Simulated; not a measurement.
# YCu at 2 levels of theory: results, times and hardware

The system is a crystal of composition YCu. A relaxation of cell and atoms at the r²SCAN level (8 atoms, 6×8×8 k mesh) needed 3.0 min, on 4 threads of an Arm Neoverse V1. Every run below took under ten minutes.

Starting cell: 8 atoms, space group Pnma, edges of 7.177, 4.489 and 5.326 Å, angles of 90°, 21.45 Å³ per atom. Relaxations of cell and atoms, run with an electronic-structure code. Settings: a 6×8×8 k mesh; no spin polarisation.

| Method | Basis | Relaxed volume (Å³/atom) | Gap (eV) | Wall time | Hardware |
| --- | --- | --- | --- | --- | --- |
| PBE | PAW, 420 eV | 21.74 | none | 5.6 min | 1 thread, Intel Xeon Platinum 8488C (Sapphire Rapids) |
| r²SCAN | PAW, 500 eV | 21.48 | none | 3.0 min | 4 threads, Arm Neoverse V1 |

No cost ratio is given, since the runs differ in hardware and settings.

The r²SCAN run was launched with `dft run input.yaml --threads 4 --pin off --max-ram 8192MiB --backend cpu --events-out ev --progress --plain --runs-dir out`.

Times are wall-clock times, each measured once on a shared host, where other jobs can slow it. The program was a development build of December 2026, and later builds may differ in speed. Results belong to these settings; their convergence is not shown here.
